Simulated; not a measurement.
How long does r²SCAN take for HfCu2?

The system is a crystal of composition HfCu2. A run at the r²SCAN level (3 atoms, 12×12×16 k mesh) needed 52 s, on 1 thread of an Intel Xeon 6975P-C (Granite Rapids). Every run below took under a minute.

Cell: 3 atoms, space group P6/mmm, edges of 4.277, 4.277 and 2.888 Å, angles of 90°, 90° and 120°, 15.25 Å³ per atom. Single points with forces, stress, bands on a path, DOS, Bader charges, populations and fields on a grid, run with an electronic-structure code. Settings: a 12×12×16 k mesh; no spin polarisation. Each one ran with 1 thread of an Intel Xeon 6975P-C (Granite Rapids).

Method  Basis        Gap (eV)  Pressure (GPa)  Wall time
PBE     PAW, 420 eV  none      0.0             32 s
r²SCAN  PAW, 500 eV  none      −4.1            52 s

No cost ratio is given, since the runs differ in settings.

The r²SCAN run was launched with:
    dft run input.yaml --threads 1 --pin off --max-ram 2048MiB --backend cpu --events-out ev --progress --plain --runs-dir out

Each time is the wall time of a single run on a shared host, where other jobs can slow it. The times of the program are those of a development build of December 2026. Results belong to these settings; their convergence is not shown here.
